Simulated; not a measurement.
# AlBGeH3 at 2 levels of theory: results, times and hardware

AlBGeH3 (SMILES [BH2][Al][GeH]) has 6 atoms, and is taken here as neutral and with spin multiplicity 2. A run at the r²SCAN-D4/def2-SVP level (79 basis functions) finished in 5.1 s, on 1 thread of an Arm Neoverse V1. Every run below took under ten seconds.

Neighbour distances: Al–Ge 2.41 Å, Al–B 2.07 Å, Ge–H 1.68 Å, B–H 1.19 Å. Single points, run with an electronic-structure code. Settings: unrestricted. Each run used 1 thread of an Arm Neoverse V1.
- r²SCAN-D4 (def2-SVP, 79 functions; no search from other starts): 5.1 s; energy −2345.57523 hartree
- HF (STO-3G, 35 functions): 0.90 s; energy −2316.72453 hartree

No ratio is drawn from the two times, since the runs differ in settings.

The r²SCAN-D4/def2-SVP run was launched with `dft run input.yaml --threads 1 --pin off --max-ram 2610MiB --events-out events.jsonl --progress --plain --runs-dir runs`.

Each time is the wall time of a single run on a host shared with other jobs, which makes it rough. The times of the program are those of a development build of December 2026. Unless noted, its times include a search for a lower state from other starts. The results hold for the settings shown, and need not be converged.
